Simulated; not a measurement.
# Ga4As3N at 3 levels of theory: results, times and hardware

The system is a crystal of composition Ga4As3N. A run at the HSE06 level (8 atoms, 6×6×2 k mesh) finished in 95 s, on one NVIDIA H100 GPU and 2 threads of an AMD EPYC 7R13 (Zen 3). Every run below took under five minutes.

Cell: 8 atoms, space group P3m1, edges of 3.820, 3.820 and 12.533 Å, angles of 90°, 90° and 120°, 19.79 Å³ per atom. Single points with forces, stress and bands on a path, computed with an electronic-structure code. Settings: no spin polarisation.

| Method | Basis | k mesh | Gap (eV) | Pressure (GPa) | Largest force (eV/Å) | Wall time | Hardware | Notes |
| --- | --- | --- | --- | --- | --- | --- | --- | --- |
| PBE | PAW, 420 eV | 12×12×2 | none | 3.2 | 0.196 | 28 s | 2 threads, AMD EPYC 7R13 (Zen 3) | also fields on a grid |
| r²SCAN | PAW, 500 eV | 12×12×2 | none | 0.0 | 0.005 | 27 s | 2 threads, AMD EPYC 7R13 (Zen 3) |  |
| HSE06 | PAW, 420 eV | 6×6×2 | none | 0.5 | 0.054 | 95 s | 1 × NVIDIA H100 + 2 threads, AMD EPYC 7R13 (Zen 3) | also fields on a grid |

No ratio to PBE is drawn for r²SCAN or HSE06, since the runs differ in hardware or settings.

Starting cell: 8 atoms, space group P3m1, edges of 3.871, 3.871 and 12.707 Å, angles of 90°, 90° and 120°, 20.62 Å³ per atom. Relaxation of cell and atoms, computed with an electronic-structure code. Settings: plane waves to 500 eV with PAW; a 12×12×2 k mesh; no spin polarisation. r²SCAN took 1.9 min on 2 threads of an AMD EPYC 7R13 (Zen 3). Result: relaxed volume 19.79 Å³/atom, no gap.

The r²SCAN (relaxation) run was launched with `dft run input.yaml --threads 2 --pin off --max-ram 29491MiB --backend cpu --events-out ev --progress --plain --runs-dir out`.

Each time is the wall time of a single run on a shared host, where other jobs can slow it. Other jobs may have used the GPU too. The program was a development build of December 2026, and later builds may differ in speed. The results hold for the settings shown, and need not be converged.
